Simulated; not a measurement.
# LiBHO at 2 levels of theory: results, times and hardware

LiBHO (SMILES [Li-]1[BH][O]1) has 4 atoms, and is taken here with a charge of −1 and with spin multiplicity 1. A run at the r²SCAN-D4/def2-SVPD level (63 basis functions) needed 1.5 s, on 1 thread of an Arm Neoverse V1. Every run below took under ten seconds.

Neighbour distances: B–O 1.30 Å, Li–O 2.17 Å, Li–B 1.96 Å, B–H 1.34 Å. Single points, run with an electronic-structure code. Each run used 1 thread of an Arm Neoverse V1.

| Method | Basis | Energy (hartree) | Wall time | Notes |
| --- | --- | --- | --- | --- |
| r²SCAN-D4 | def2-SVPD (63 functions) | −108.07076 | 1.5 s | no search from other starts |
| HF | STO-3G (16 functions) | −105.98630 | 0.08 s |  |

No cost ratio is given, since the runs differ in settings.

The r²SCAN-D4/def2-SVPD run was launched with `dft run input.yaml --threads 1 --pin off --max-ram 2610MiB --events-out events.jsonl --progress --plain --runs-dir runs`.

Each time is the wall time of a single run on a shared host, where other jobs can slow it. The times of the program are those of a development build of December 2026. Unless noted, its times include a search for a lower state from other starts. Results belong to these settings; their convergence is not shown here.
